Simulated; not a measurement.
# How long does PBE0 take for CuH4O2Br2?

CuH4O2Br2 has 9 atoms, and is taken here with a charge of +1 and with spin multiplicity 1. A run at the PBE0-D4/def2-TZVP level (227 basis functions) finished in 12 s, on 4 threads of an Arm Neoverse V1. Every run below took under a minute.

Neighbour distances: Cu–Br 2.25 to 2.35 Å, Cu–O 2.03 to 2.41 Å, O–H 0.97 to 0.98 Å. Single points, run with an electronic-structure code. Settings: def2-TZVP (227 functions); no search from other starts. Each run used 4 threads of an Arm Neoverse V1.
- PBE-D4 (started from an earlier run): 4.2 s; energy −6940.35931 hartree
- LC-ωPBE (started from an earlier run): 14 s; energy −6940.47260 hartree, HOMO–LUMO gap 6.18 eV
- PBE0-D4: 12 s; energy −6940.50300 hartree, HOMO–LUMO gap 1.79 eV

No ratio to PBE-D4 is drawn for LC-ωPBE or PBE0-D4, because of different settings or a start from an earlier run.

The PBE0-D4 run was launched with `dft run in.yaml --threads 4 --pin off --events-out ev --progress --plain --max-ram 4787MiB`.

Times are wall-clock times, each measured once on a shared host, where other jobs can slow it. The program was a development build of December 2026, and later builds may differ in speed. Results belong to these settings; their convergence is not shown here.
